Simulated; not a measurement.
# What PBE and CCSD(T) cost for CBClF

CBClF (SMILES FB=[C+]Cl) has 4 atoms, and is taken here with a charge of +1 and with spin multiplicity 1. A run at the CCSD(T)/def2-TZVPP level (135 basis functions) took 11 s, on 2 threads of an AMD EPYC 9R45 (Zen 5).

Neighbour distances: C–Cl 1.55 Å, B–F 1.25 Å, B–C 1.40 Å. Single points, run with an electronic-structure code. Settings: def2-TZVPP (135 functions). Each run used 2 threads of an AMD EPYC 9R45 (Zen 5).
- PBE-D4: 9.5 s; energy −622.29230 hartree
- r²SCAN-D4: 13 s; energy −622.54106 hartree
- B3LYP-D4: 10 s; energy −622.67580 hartree
- PBE0-D4: 10 s; energy −622.32425 hartree, HOMO–LUMO gap 1.81 eV
- ωB97M-V: 49 s; energy −622.59077 hartree
- CCSD(T) (8 frozen orbitals): 11 s; energy −621.86190 hartree, correlation energy −0.69114 hartree

On like hardware and at like settings, r²SCAN-D4 took about 1.4 times as long as PBE-D4, ωB97M-V about 5.1 times and CCSD(T) about 1.2 times.

The CCSD(T) run was launched with `dft run in.yaml --threads 2 --pin off --events-out ev --progress --plain --max-ram 4352MiB`.

Times are wall-clock times, each measured once on a host shared with other jobs, which makes it rough. The times of the program are those of a development build of December 2026. Unless noted, its times include a search for a lower state from other starts. Results belong to these settings; their convergence is not shown here.
